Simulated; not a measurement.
Timings for CH8AlBSi: r²SCAN, CCSD(T) and more

CH8AlBSi (SMILES B[CH2][AlH][SiH3]) has 12 atoms, and is taken here as neutral and with spin multiplicity 1. A run at the CCSD(T)/def2-SVP level (104 basis functions) needed 6.3 s, on 2 threads of an Arm Neoverse V1. Every run below took under ten seconds.

Neighbour distances include: Al–Si 2.45 Å, Al–C 1.99 Å, B–C 1.52 Å, Si–H 1.50 Å. Single points, run with an electronic-structure code. Hardware for each run: 2 threads of an Arm Neoverse V1.

Method   Basis                       Energy (hartree)  Correlation energy (hartree)  HOMO–LUMO gap (eV)  Dipole (D)  Wall time  Notes
PBE0     def2-TZVPD (232 functions)  −599.36828        –                             5.41                1.35        8.7 s      also forces
MP2      def2-TZVPP (258 functions)  −598.56651        −0.48848                      –                   –           6.6 s      12 frozen orbitals
CCSD(T)  def2-SVP (104 functions)    −598.29703        −0.47687                      –                   –           6.3 s      12 frozen orbitals

No ratio to PBE0/def2-TZVPD is drawn for MP2/def2-TZVPP or CCSD(T)/def2-SVP, since the runs differ in settings.

Another geometry was used too. Neighbour distances include: Al–Si 2.42 Å, Al–C 2.02 Å, B–C 1.53 Å, Si–H 1.48 Å. Single point, run with an electronic-structure code. Settings: def2-SVP (104 functions); no search from other starts. r²SCAN-D4 took 1.9 s on 2 threads of an Arm Neoverse V1. Result: energy −599.33362 hartree.

The CCSD(T)/def2-SVP run was launched with:
    dft run input.yaml --threads 2 --pin off --max-ram 4350MiB --events-out events.jsonl --progress --plain --runs-dir runs

Each time is the wall time of a single run on a host shared with other jobs, which makes it rough. The times of the program are those of a development build of December 2026. Unless noted, its times include a search for a lower state from other starts. The results hold for the settings shown, and need not be converged.
